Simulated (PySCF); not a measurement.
# DyNH3Cl3: results and run times by method

DyNH3Cl3 has 8 atoms, and is taken here with a charge of −1 and with spin multiplicity 1. A run at the ωB97X level (114 basis functions) needed 16 s in PySCF, on 2 threads of an Arm Neoverse V1, building on an earlier run.

Neighbour distances: Dy–Cl 2.71 Å, Dy–N 2.64 Å, N–H 1.02 Å. Single points with forces, computed with PySCF 2.14.0. Settings: Dy lcecp-0-SVP with ECP56, Cl def2-SVP, N def2-SVP, H def2-SVP (114 functions); density fitting; 10 f electrons in the core, outside the multiplicity; started from an earlier run. Each run used 2 threads of an Arm Neoverse V1.
- BLYP: 10 s; energy −1467.89725 hartree, HOMO–LUMO gap 3.91 eV
- ωB97X: 16 s; energy −1467.98302 hartree, HOMO–LUMO gap 9.97 eV

No cost ratio is given, because of a start from an earlier run.

The ωB97X run was launched with `OMP_NUM_THREADS=2 python run.py`.

Each time is the wall time of a single run on a host shared with other jobs, which makes it rough. Results belong to these settings; their convergence is not shown here.
